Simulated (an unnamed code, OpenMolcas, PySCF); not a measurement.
Timings for BCl2: PBE, CCSD(T) and more

BCl2 has 3 atoms, and is taken here as neutral and with spin multiplicity 4, which need not be its ground state. A run at the CCSD(T)/def2-QZVPP level (197 basis functions) finished in 32 s in the unnamed code, on 4 threads of an Intel Xeon 6975P-C (Granite Rapids).

Neighbour distances: B–Cl 1.84 Å. Single points, computed with the unnamed code. Settings: unrestricted.

Method    Basis                       Energy (hartree)  Correlation energy (hartree)  Dipole (D)  Wall time  Hardware                                            Notes
PBE       cc-pVDZ (50 functions)      −944.66847        –                             –           2.0 s      1 thread, Arm Neoverse V2
B97M-V    cc-pVDZ (50 functions)      −944.84857        –                             –           9.0 s      1 thread, Arm Neoverse V2
r²SCAN    cc-pVDZ (50 functions)      −945.01352        –                             1.14        3.6 s      1 thread, Arm Neoverse V2                           also forces
HF        cc-pVDZ (50 functions)      −943.53317        –                             –           0.72 s     1 thread, Arm Neoverse V2
B3LYP     cc-pVDZ (50 functions)      −945.10618        –                             –           1.7 s      1 thread, Arm Neoverse V2
BHLYP     cc-pVDZ (50 functions)      −945.06105        –                             –           1.9 s      1 thread, Arm Neoverse V2
ωB97M-V   cc-pVDZ (50 functions)      −945.00878        –                             1.25        8.0 s      1 thread, Arm Neoverse V2                           also forces
B2PLYP    cc-pVDZ (50 functions)      −944.75123        –                             –           2.4 s      1 thread, Arm Neoverse V2                           11 frozen orbitals
RPA@PBE   cc-pVDZ (50 functions)      −944.04646        −0.53649                      –           3.1 s      1 thread, Arm Neoverse V2                           11 frozen orbitals
CCSD(T)   cc-pVDZ (50 functions)      −943.88865        −0.35548                      –           8.0 s      1 thread, Arm Neoverse V2                           11 frozen orbitals; also forces
CCSD(T)   def2-TZVPP (115 functions)  −944.04918        −0.49268                      –           14 s       1 × NVIDIA H100 + 2 threads, AMD EPYC 7R13 (Zen 3)  11 frozen orbitals
CCSD(T)   def2-QZVPP (197 functions)  −944.11937        −0.53593                      –           32 s       4 threads, Intel Xeon 6975P-C (Granite Rapids)      11 frozen orbitals
CCSDT(Q)  cc-pVDZ (50 functions)      −943.89067        −0.35750                      –           41 s       1 thread, Arm Neoverse V2                           11 frozen orbitals

No ratio to PBE/cc-pVDZ is drawn for the higher levels, because of different hardware or settings or searches for a lower state. CCSDT(Q)/cc-pVDZ lies 2.02 millihartree below CCSD(T)/cc-pVDZ.

Another geometry was used too. Neighbour distances: B–Cl 1.72 Å. Single points, computed with PySCF 2.14.0. Settings: STO-6G (23 functions); unrestricted. Each one ran with 1 thread of an AMD EPYC 7R43 (Zen 3).

Method   Energy (hartree)  Correlation energy (hartree)  Dipole (D)  Notes
r²SCAN   −941.75401        –                             0.83
PBE0     −941.45369        –                             0.87
B2PLYP   −941.37252        –                             –           11 frozen orbitals
MP2      −940.37358        −0.03067                      –           11 frozen orbitals
CISD     −940.38697        −0.04406                      –           11 frozen orbitals
CCSD(T)  −940.38846        −0.04556                      –           11 frozen orbitals
CCSDT    −940.38895        −0.04605                      –           11 frozen orbitals

CCSDT lies 0.49 millihartree below CCSD(T).

The geometry is the same as just above. Single points, run with OpenMolcas 26.06. Settings: STO-3G (23 functions); unrestricted. Hardware for each run: 1 thread of an Intel Xeon Platinum 8488C (Sapphire Rapids).

Method  Energy (hartree)  Dipole (D)
PBE     −934.20995        1.01
r²SCAN  −934.63555        0.85
HF      −933.28151        4.26
PBE0    −934.35291        0.89

The CCSD(T)/def2-QZVPP run was launched with:
    dft run in.yaml --threads 4 --pin off --events-out ev --progress --plain --max-ram 9574MiB

Times are wall-clock times, each measured once on a host shared with other jobs, which makes it rough. Other jobs may have used the GPU too. The times of the unnamed code are those of a development build of December 2026. Unless noted, its times include a search for a lower state from other starts. The results hold for the settings shown, and need not be converged.
